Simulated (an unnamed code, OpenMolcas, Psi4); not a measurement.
How long does CCSD(T) take for CH2FNSi?

CH2FNSi has 6 atoms, and is taken here with a charge of +1 and with spin multiplicity 2. A run at the CCSD(T)/def2-TZVPP level (163 basis functions) finished in 93 s in the unnamed code, on 2 threads of an AMD EPYC 7R32.

Neighbour distances include: Si–N 1.80 Å, Si–C 1.77 Å, C–F 1.31 Å, C–N 1.26 Å. Single points, run with Psi4 1.11. Settings: 6-311+G** (108 functions); unrestricted.

Method   Energy (hartree)  Correlation energy (hartree)  Notes
PBE      −482.68335        –                             also forces
SVWN5    −480.45195        –                             also forces
r²SCAN   −482.91140        –                             also forces
HF       −481.51408        –                             also forces
B3LYP    −483.04810        –                             also forces
HSE06    −482.73401        –
ωB97M-V  −482.95265        –
B2PLYP   −482.75112        –                             8 frozen orbitals; density fitting for correlation
MP2      −482.07933        −0.56525                      8 frozen orbitals
MP3      −482.09143        −0.57735                      8 frozen orbitals
CCSD     −482.10951        −0.59543                      8 frozen orbitals

MP2 gives 95 % of the correlation energy of CCSD. The T1 diagnostic reaches 0.046, so coupled cluster is less dependable here than usual.

The geometry is the same as above. Single points, computed with OpenMolcas 26.06. Settings: 6-311+G** (108 functions); unrestricted. Hardware for each run: 1 thread of an Arm Neoverse V1.

Method  Energy (hartree)
PBE     −482.68335
r²SCAN  −482.91144
HF      −481.51408
PBE0    −482.70107

Neighbour distances include: Si–N 1.80 Å, Si–C 1.77 Å, C–F 1.31 Å, C–N 1.26 Å. Single points, computed with the unnamed code. Settings: unrestricted. Hardware for each run: 2 threads of an AMD EPYC 7R32.

Method     Basis                       Energy (hartree)  Correlation energy (hartree)  Wall time  Notes
PBE-D4     def2-TZVPP (163 functions)  −482.71963        –                             3.3 s
r²SCAN-D4  def2-TZVPP (163 functions)  −482.94780        –                             5.5 s
B3LYP-D4   def2-TZVPP (163 functions)  −483.08730        –                             3.3 s
B2PLYP     def2-TZVPP (163 functions)  −482.81722        –                             11 s       8 frozen orbitals
MP2        def2-QZVPP (301 functions)  −482.28743        −0.71410                      45 s       8 frozen orbitals
CCSD(T)    def2-TZVPP (163 functions)  −482.27632        −0.72054                      93 s       8 frozen orbitals

No ratio to PBE-D4/def2-TZVPP is drawn for the higher levels, because of different settings or searches for a lower state.

The CCSD(T)/def2-TZVPP run was launched with:
    dft run in.yaml --threads 2 --pin off --events-out ev --progress --plain --max-ram 4352MiB

Times are wall-clock times, each measured once on a host shared with other jobs, which makes it rough. The times of the unnamed code are those of a development build of December 2026. Unless noted, its times include a search for a lower state from other starts. Results belong to these settings; their convergence is not shown here.
